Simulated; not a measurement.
# C9H13CuO2: results and run times by method

C9H13CuO2 has 25 atoms, and is taken here with a charge of −1 and with spin multiplicity 2. A run at the PBE0-D4/def2-SVP level (250 basis functions) finished in 15 s, on 4 threads of an AMD EPYC 9R45 (Zen 5). Every run below took under a minute.

Neighbour distances include: Cu–O 1.95 Å, Cu–C 1.96 Å, C–O 1.28 Å, C–C 1.27 to 1.52 Å. Single points, run with an electronic-structure code. Settings: def2-SVP (250 functions); unrestricted; no search from other starts. Hardware for each run: 4 threads of an AMD EPYC 9R45 (Zen 5).
- PBE-D4 (started from an earlier run): 6.5 s; energy −2140.29907 hartree
- revPBE-D4 (started from an earlier run): 5.5 s; energy −2140.97178 hartree
- PBE0-D4: 15 s; energy −2140.32627 hartree

No ratio to PBE-D4 is drawn for PBE0-D4, since the runs differ in settings. The highest filled level lies above zero in at least one run, where the extra charge is then held only by the finite basis.

The PBE0-D4 run was launched with `dft run in.yaml --threads 4 --pin off --events-out ev --progress --plain --max-ram 6963MiB`.

Times are wall-clock times, each measured once on a shared host, where other jobs can slow it. The times of the program are those of a development build of December 2026. The results hold for the settings shown, and need not be converged.
